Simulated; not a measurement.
# C4H4F4: results and run times by method

C4H4F4 (SMILES FCC=C(F)C(F)F) has 12 atoms, and is taken here as neutral and with spin multiplicity 1. A run at the CCSD(T)/def2-TZVPP level (304 basis functions) finished in 10 min, on 8 threads of an Arm Neoverse V1.

Neighbour distances: C–F 1.34 to 1.38 Å, C–C 1.32 to 1.50 Å, C–H 1.09 to 1.10 Å. Single points, computed with an electronic-structure code. Settings: def2-TZVPP (304 functions).

| Method | Energy (hartree) | Correlation energy (hartree) | HOMO–LUMO gap (eV) | Dipole (D) | Wall time | Hardware | Notes |
| --- | --- | --- | --- | --- | --- | --- | --- |
| LDA | −550.45686 | – | 5.15 | – | 1.8 s | 8 threads, Arm Neoverse V1 |  |
| BLYP-D4 | −554.32847 | – | 5.22 | – | 2.0 s | 8 threads, Arm Neoverse V1 |  |
| B97M-V | −554.26317 | – | 5.81 | – | 8.5 s | 8 threads, Arm Neoverse V1 |  |
| r²SCAN-D4 | −554.15183 | – | 5.67 | 3.67 | 4.4 s | 8 threads, Arm Neoverse V1 | also forces |
| HSE06-D4 | −553.82166 | – | 6.74 | – | 3.2 s | 8 threads, Arm Neoverse V1 |  |
| PBE0-D4 | −553.84654 | – | 7.52 | – | 2.9 s | 8 threads, Arm Neoverse V1 |  |
| ωB97X-V | −554.22727 | – | 12.17 | – | 7.0 s | 8 threads, Arm Neoverse V1 |  |
| B2PLYP | −554.05470 | – | – | – | 6.0 s | 8 threads, Arm Neoverse V1 | 8 frozen orbitals |
| MP2 | −553.38100 | −1.62881 | – | – | 6.5 s | 4 threads, Arm Neoverse V2 | 8 frozen orbitals |
| RPA@PBE | −554.15763 | −2.50212 | – | – | 9.0 s | 8 threads, Arm Neoverse V1 | 8 frozen orbitals |
| CCSD(T) | −553.46768 | −1.71549 | – | – | 10 min | 8 threads, Arm Neoverse V1 | 8 frozen orbitals |

On like hardware and at like settings, B2PLYP took about 3.4 times as long as LDA, RPA@PBE about 5.1 times and CCSD(T) about 340 times. No ratio to LDA is drawn for r²SCAN-D4 or MP2, since the runs differ in hardware or settings. MP2 gives 95 % of the correlation energy of CCSD(T).

The CCSD(T) run was launched with `dft run in.yaml --threads 8 --pin off --events-out ev --progress --plain --max-ram 18278MiB`.

Times are wall-clock times, each measured once on a shared host, where other jobs can slow it. The times of the program are those of a development build of December 2026. Unless noted, its times include a search for a lower state from other starts. The results hold for the settings shown, and need not be converged.
